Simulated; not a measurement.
# What PBE and CCSD(T) cost for C4H2Be

C4H2Be has 7 atoms, and is taken here with a charge of +1 and with spin multiplicity 2. A run at the CCSD(T)/def2-TZVPP level (171 basis functions) needed 5.6 min, on 4 threads of an Arm Neoverse V2, building on an earlier run. Every run below took under ten minutes.

Neighbour distances: C–C 1.23 Å, Be–C 1.63 Å, C–H 1.08 Å. Single points, computed with an electronic-structure code. Settings: unrestricted; no search from other starts; started from an earlier run. Each one ran with 4 threads of an Arm Neoverse V2.

| Method | Basis | Energy (hartree) | Correlation energy (hartree) | Wall time | Notes |
| --- | --- | --- | --- | --- | --- |
| PBE-D4 | def2-TZVP (155 functions) | −167.72542 | – | 6.0 s |  |
| r²SCAN-D4 | def2-TZVP (155 functions) | −167.85209 | – | 24 s |  |
| PBE0-D4 | def2-TZVP (155 functions) | −167.72576 | – | 6.5 s |  |
| CCSD(T) | def2-TZVPP (171 functions) | −167.55884 | −0.65904 | 5.6 min | 4 frozen orbitals |

No ratio to PBE-D4/def2-TZVP is drawn for r²SCAN-D4/def2-TZVP, PBE0-D4/def2-TZVP or CCSD(T)/def2-TZVPP, because of different settings or a start from an earlier run.

The CCSD(T)/def2-TZVPP run was launched with `dft run in.yaml --threads 4 --pin off --events-out ev --progress --plain --max-ram 3916MiB`.

Times are wall-clock times, each measured once on a host shared with other jobs, which makes it rough. The times of the program are those of a development build of December 2026. The results hold for the settings shown, and need not be converged.
